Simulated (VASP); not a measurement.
# What PBE and r²SCAN cost for PbF2

The system is a periodic cell of composition PbF2. A run at the r²SCAN level (24 atoms, 2×2×2 k mesh) needed 36 min in VASP, with 1 MPI rank on an Intel Xeon.

Cell: 24 atoms, space group P1, edges of 8.332 Å, angles of 60°, 17.04 Å³ per atom. Single point with forces, stress and fields on a grid, run with VASP 6.6.1. Settings: plane waves to 520 eV with PAW (F, Pb_d); a 2×2×2 k mesh; no spin polarisation. r²SCAN took 36 min with 1 MPI rank on an Intel Xeon. Result: gap 4.27 eV, pressure 5.0 GPa, largest force 1.956 eV/Å.

The forces show that the atoms are well away from equilibrium. The time of r²SCAN includes a first step with PBE, which took 12 min.

Cell: 24 atoms, space group P1, edges of 8.332 Å, angles of 60°, 17.04 Å³ per atom. Its atoms' positions may differ from those above. Single point with forces and stress, run with VASP 6.6.1. Settings: plane waves to 520 eV with PAW (F, Pb_d); a 2×2×2 k mesh; no spin polarisation. PBE took 37 min with 1 MPI rank on an Intel Xeon Platinum 8259CL (Cascade Lake). Result: gap 3.94 eV, pressure 5.0 GPa, largest force 0.992 eV/Å.

The forces show that the atoms are well away from equilibrium.

Each step of the r²SCAN run was launched with `mpirun -np 1 vasp_std > vasp.out`.

Each time is the wall time of a single run on a host shared with other jobs, which makes it rough. Gaps are read on the k mesh, which can miss the band edges. The results hold for the settings shown, and need not be converged.
